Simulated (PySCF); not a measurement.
# Timings for GdH8O4: BLYP, PBE0 and more

GdH8O4 has 13 atoms, and is taken here with a charge of +3 and with spin multiplicity 1. A run at the PBE0 level (129 basis functions) finished in 14 s in PySCF, on 2 threads of an Arm Neoverse N1, building on an earlier run.

Neighbour distances: Gd–O 2.31 Å, O–H 1.00 Å. Single points with forces, computed with PySCF 2.14.0. Settings: Gd lcecp-1-SVP with ECP53, O def2-SVP, H def2-SVP (129 functions); density fitting; 7 f electrons in the core, outside the multiplicity; started from an earlier run. Hardware for each run: 2 threads of an Arm Neoverse N1.
- BLYP: 14 s; energy −340.32837 hartree, HOMO–LUMO gap 6.13 eV
- r²SCAN: 24 s; energy −340.28178 hartree, HOMO–LUMO gap 6.89 eV
- PBE0: 14 s; energy −340.09149 hartree, HOMO–LUMO gap 8.96 eV
- TPSSh: 23 s; energy −340.40862 hartree, HOMO–LUMO gap 7.58 eV

No ratio to BLYP is drawn for r²SCAN, PBE0 or TPSSh, because of a start from an earlier run.

The PBE0 run was launched with `OMP_NUM_THREADS=2 python run.py`.

Times are wall-clock times, each measured once on a host shared with other jobs, which makes it rough. Results belong to these settings; their convergence is not shown here.
